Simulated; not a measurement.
The cost of calculations on C2H11BN2

C2H11BN2 has 16 atoms, and is taken here as neutral and with spin multiplicity 1. A run at the r²SCAN-D4/def2-SVP level (125 basis functions) took 2.0 s, on 2 threads of an Intel Xeon at 2.7 GHz.

Neighbour distances include: C–C 1.53 Å, B–N 1.42 Å, B–C 1.61 Å, N–H 1.00 to 1.01 Å. No bond of normal length joins C2H8BN and NH3, which come within 1.99 Å. Single points, computed with an electronic-structure code. Hardware for each run: 2 threads of an Intel Xeon at 2.7 GHz.

Method     Basis                     Energy (hartree)  Wall time  Notes
r²SCAN-D4  def2-SVP (125 functions)  −216.93032        2.0 s      no search from other starts
HF         STO-3G (36 functions)     −213.09947        0.34 s

No cost ratio is given, since the runs differ in settings.

The r²SCAN-D4/def2-SVP run was launched with:
    dft run input.yaml --threads 2 --pin off --max-ram 4350MiB --events-out events.jsonl --progress --plain --runs-dir runs

Each time is the wall time of a single run on a shared host, where other jobs can slow it. The times of the program are those of a development build of December 2026. Unless noted, its times include a search for a lower state from other starts. The results hold for the settings shown, and need not be converged.
